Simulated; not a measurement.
# What BLYP and CCSD(T) cost for C2H7AlFN

C2H7AlFN (SMILES C[NH][Al]([CH3])[F]) has 12 atoms, and is taken here as neutral and with spin multiplicity 1. A run at the CCSD(T)/def2-TZVPP level (264 basis functions) needed 44 s, on 4 threads of an AMD EPYC 9R45 (Zen 5).

Neighbour distances include: Al–F 1.66 Å, Al–N 1.76 Å, Al–C 1.94 Å, C–N 1.45 Å. Single points, run with an electronic-structure code. Each one ran with 4 threads of an AMD EPYC 9R45 (Zen 5).

| Method | Basis | Energy (hartree) | Correlation energy (hartree) | HOMO–LUMO gap (eV) | Dipole (D) | Wall time | Notes |
| --- | --- | --- | --- | --- | --- | --- | --- |
| BLYP-D4 | def2-TZVPP (264 functions) | −477.62482 | – | 4.68 | – | 0.80 s |  |
| revPBE-D4 | def2-TZVPP (264 functions) | −477.56525 | – | 4.81 | – | 0.70 s |  |
| B97M-V | def2-TZVPP (264 functions) | −477.57573 | – | 5.21 | – | 2.5 s |  |
| r²SCAN-D4 | def2-TZVPP (264 functions) | −477.53104 | – | 5.53 | 2.00 | 1.4 s | also forces |
| HSE06-D4 | def2-TZVPP (264 functions) | −477.29001 | – | 6.13 | – | 1.2 s |  |
| LC-ωPBE | def2-TZVPP (264 functions) | −477.46128 | – | 11.77 | – | 0.95 s |  |
| PBE0-D4 | def2-TZVPP (264 functions) | −477.30860 | – | 6.90 | – | 1.0 s |  |
| PBE-QIDH | def2-TZVPP (264 functions) | −477.18830 | – | – | – | 1.9 s | 9 frozen orbitals |
| MP2 | def2-QZVPP (508 functions) | −476.83022 | −0.96445 | – | – | 7.0 s | 9 frozen orbitals |
| RPA@PBE | def2-TZVPP (264 functions) | −477.24354 | −1.45060 | – | – | 2.0 s | 9 frozen orbitals |
| CCSD(T) | def2-TZVPP (264 functions) | −476.81216 | −0.96549 | – | – | 44 s | 9 frozen orbitals |

On like hardware and at like settings, PBE-QIDH/def2-TZVPP took about 0.76 times as long as B97M-V/def2-TZVPP, RPA@PBE/def2-TZVPP about 0.84 times and CCSD(T)/def2-TZVPP about 18 times. A ratio under one can come from fewer iterations or a quieter host. No ratio to B97M-V/def2-TZVPP is drawn for LC-ωPBE/def2-TZVPP or MP2/def2-QZVPP, because of different settings or a very short run.

The CCSD(T)/def2-TZVPP run was launched with `dft run in.yaml --threads 4 --pin off --events-out ev --progress --plain --max-ram 10444MiB`.

Each time is the wall time of a single run on a host shared with other jobs, which makes it rough. The times of the program are those of a development build of December 2026. Unless noted, its times include a search for a lower state from other starts. The results hold for the settings shown, and need not be converged.
